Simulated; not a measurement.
What PBEsol and r²SCAN cost for La2RhP3

The system is a crystal of composition La2RhP3. A relaxation of cell and atoms at the r²SCAN+rVV10 level (6 atoms, 6×6×4 k mesh) finished in 4.2 min, on 2 threads of an Arm Neoverse V2. Every run below took under five minutes.

Starting cell: 6 atoms, space group Cm, edges of 4.092, 4.092 and 9.220 Å, angles of 108.9°, 108.9° and 60.1°, 20.69 Å³ per atom. Relaxation of cell and atoms, computed with an electronic-structure code. Settings: plane waves to 500 eV with PAW; a 6×6×4 k mesh; no spin polarisation. r²SCAN+rVV10 took 4.2 min on 2 threads of an Arm Neoverse V2. Result: relaxed volume 21.27 Å³/atom, gap 0.16 eV.

Starting cell: 6 atoms, space group P1, edges of 4.152, 4.136 and 9.202 Å, angles of 109°, 108.3° and 59.8°, 21.15 Å³ per atom. Relaxation of cell and atoms, run with an electronic-structure code. Settings: plane waves to 420 eV with PAW; a 6×6×2 k mesh; no spin polarisation. PBEsol took 2.1 min on 2 threads of an Arm Neoverse V2. Result: relaxed volume 19.74 Å³/atom, no gap.

The r²SCAN+rVV10 run was launched with:
    dft run input.yaml --threads 2 --pin off --max-ram 2211MiB --backend cpu --events-out ev --progress --plain --runs-dir out

Times are wall-clock times, each measured once on a host shared with other jobs, which makes it rough. The times of the program are those of a development build of December 2026. Gaps are read on the k mesh, which can miss the band edges. Results belong to these settings; their convergence is not shown here.
